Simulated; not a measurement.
# How long does r²SCAN take for TiHg3?

The system is a crystal of composition TiHg3. A relaxation of cell and atoms at the r²SCAN level (4 atoms, 4×4×4 k mesh) took 37 s, on 1 thread of an Arm Neoverse V1.

Starting cell: 4 atoms, space group Pm-3m, edges of 4.443 Å, angles of 90°, 21.93 Å³ per atom. Relaxations of cell and atoms, run with an electronic-structure code. Settings: no spin polarisation. Hardware for each run: 1 thread of an Arm Neoverse V1.
- PBE (plane waves to 420 eV with PAW; 10×10×10 mesh): 59 s; relaxed volume 20.69 Å³/atom, no gap
- r²SCAN (plane waves to 500 eV with PAW; 4×4×4 mesh): 37 s; relaxed volume 20.10 Å³/atom, no gap

No ratio is drawn from the two times, since the runs differ in settings.

The r²SCAN run was launched with `dft run input.yaml --threads 1 --pin off --max-ram 2560MiB --backend cpu --events-out ev --progress --plain --runs-dir out`.

Each time is the wall time of a single run on a host shared with other jobs, which makes it rough. The program was a development build of December 2026, and later builds may differ in speed. Results belong to these settings; their convergence is not shown here.
